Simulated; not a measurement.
# How long does CCSD(T) take for BP2?

BP2 has 3 atoms, and is taken here as neutral and with spin multiplicity 2. A run at the CCSD(T)/def2-TZVPPD level (133 basis functions) needed 28 s, on 4 threads of an Arm Neoverse V1, building on an earlier run.

Neighbour distances: B–P 1.75 Å. Single points, computed with an electronic-structure code. Settings: unrestricted. Each run used 4 threads of an Arm Neoverse V1.

| Method | Basis | Energy (hartree) | Correlation energy (hartree) | Wall time | Notes |
| --- | --- | --- | --- | --- | --- |
| PBE-D4 | def2-TZVPD (123 functions) | −707.13089 | – | 2.9 s | no search from other starts; started from an earlier run |
| r²SCAN-D4 | def2-TZVPD (123 functions) | −707.40656 | – | 31 s | no search from other starts; started from an earlier run |
| PBE0-D4 | def2-TZVPD (123 functions) | −707.17890 | – | 42 s |  |
| CCSD(T) | def2-TZVPPD (133 functions) | −706.48339 | −0.37123 | 28 s | 11 frozen orbitals; no search from other starts; started from an earlier run |

No ratio to PBE-D4/def2-TZVPD is drawn for r²SCAN-D4/def2-TZVPD, PBE0-D4/def2-TZVPD or CCSD(T)/def2-TZVPPD, because of different settings or a start from an earlier run. ⟨S²⟩ of the unrestricted determinant reaches 1.86, against 0.75 for a pure spin state. The T1 diagnostic reaches 0.065, so coupled cluster is less dependable here than usual.

The CCSD(T)/def2-TZVPPD run was launched with `dft run in.yaml --threads 4 --pin off --events-out ev --progress --plain --max-ram 3916MiB`.

Each time is the wall time of a single run on a host shared with other jobs, which makes it rough. The times of the program are those of a development build of December 2026. Unless noted, its times include a search for a lower state from other starts. Results belong to these settings; their convergence is not shown here.
